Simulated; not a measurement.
# What HF and r²SCAN cost for CH5Si2

CH5Si2 has 8 atoms, and is taken here with a charge of +1 and with spin multiplicity 1. A run at the r²SCAN-D4/def2-SVP level (75 basis functions) needed 3.6 s, on 1 thread of an Intel Xeon at 2.5 GHz (Skylake/Cascade Lake). Every run below took under ten seconds.

Neighbour distances: Si–C 1.90 Å, Si–H 1.49 to 1.66 Å, C–H 1.09 Å. No bond of normal length joins CH3Si and SiH2, which come within 2.03 Å. Single points, computed with an electronic-structure code. Hardware for each run: 1 thread of an Intel Xeon at 2.5 GHz (Skylake/Cascade Lake).
- r²SCAN-D4 (def2-SVP, 75 functions; no search from other starts): 3.6 s; energy −619.39041 hartree
- HF (STO-3G, 28 functions): 0.37 s; energy −611.23204 hartree

No cost ratio is given, since the runs differ in settings.

The r²SCAN-D4/def2-SVP run was launched with `dft run input.yaml --threads 1 --pin off --max-ram 2610MiB --events-out events.jsonl --progress --plain --runs-dir runs`.

Each time is the wall time of a single run on a shared host, where other jobs can slow it. The times of the program are those of a development build of December 2026. Unless noted, its times include a search for a lower state from other starts. The results hold for the settings shown, and need not be converged.
